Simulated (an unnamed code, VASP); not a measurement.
# In3GaP4 at 4 levels of theory: results, times and hardware

The system is a crystal of composition In3GaP4. A run at the HSE06 level (8 atoms, 4×4×4 k mesh) took 62 s in the unnamed code, on 4 threads of an AMD EPYC 9B45 (Zen 5).

Cell: 8 atoms, space group P-43m, edges of 5.792 Å, angles of 90°, 24.29 Å³ per atom. Single points with forces, stress and bands on a path, computed with the unnamed code. Settings: a 4×4×4 k mesh; no spin polarisation.

| Method | Basis | Gap (eV) | Pressure (GPa) | Largest force (eV/Å) | Wall time | Hardware | Notes |
| --- | --- | --- | --- | --- | --- | --- | --- |
| PBE | PAW, 420 eV | 0.78 | 1.8 | 0.015 | 6.5 s | 2 threads, Arm Neoverse V1 |  |
| r²SCAN | PAW, 500 eV | 1.22 | 0.0 | 0.000 | 2.1 s | 4 threads, AMD EPYC 9B45 (Zen 5) |  |
| HSE06 | PAW, 420 eV | 1.58 | 0.0 | 0.073 | 62 s | 4 threads, AMD EPYC 9B45 (Zen 5) | also fields on a grid |
| PBE0 | PAW, 420 eV | 2.17 | −0.3 | 0.076 | 63 s | 4 threads, AMD EPYC 9B45 (Zen 5) |  |

No ratio to PBE is drawn for r²SCAN, HSE06 or PBE0, since the runs differ in hardware or settings. From PBE to HSE06 the gap goes from 0.78 to 1.58 eV.

Starting cell: 8 atoms, space group P-43m, edges of 5.844 Å, angles of 90°, 24.95 Å³ per atom. Relaxation of cell and atoms, run with VASP 6.6.1. Settings: plane waves to 600 eV with PAW (Ga_d, In_d, P); a 4×4×4 k mesh; no spin polarisation. r²SCAN result: relaxed volume 24.28 Å³/atom, gap 1.22 eV.

The HSE06 run was launched with `dft run input.yaml --threads 4 --pin off --max-ram 6451MiB --backend cpu --events-out ev --progress --plain --runs-dir out`.

Each time is the wall time of a single run on a host shared with other jobs, which makes it rough. The times of the unnamed code are those of a development build of December 2026. Gaps are read on the k mesh, which can miss the band edges. The results hold for the settings shown, and need not be converged.
